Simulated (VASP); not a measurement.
# Timings for Be3Cl: PBE and r²SCAN

The system is a periodic cell of composition Be3Cl. A run at the r²SCAN level (16 atoms, 8×6×4 k mesh) needed 84 min in VASP, with 1 MPI rank on an AMD EPYC (Zen 5).

Cell: 16 atoms, edges of 4.168, 6.384 and 9.908 Å, angles of 98.9°, 90.3° and 90°, 16.28 Å³ per atom. Single points with forces and stress, run with VASP 6.6.1. Settings: an 8×6×4 k mesh; no spin polarisation. Hardware for each run: 1 MPI rank on an AMD EPYC (Zen 5).
- PBE (plane waves to 600 eV with PAW (Be, Cl)): 20 min; no gap, pressure 0.0 GPa, largest force 0.014 eV/Å
- r²SCAN (plane waves to 660 eV with PAW (Be, Cl); also fields on a grid): 84 min; no gap, pressure 0.0 GPa, largest force 0.126 eV/Å

No ratio is drawn from the two times, since the runs differ in settings. The time of r²SCAN includes a first step with PBE, which took 23 min.

Each step of the r²SCAN run was launched with `mpirun -np 1 vasp_std > vasp.out`.

Each time is the wall time of a single run on a host shared with other jobs, which makes it rough. The results hold for the settings shown, and need not be converged.
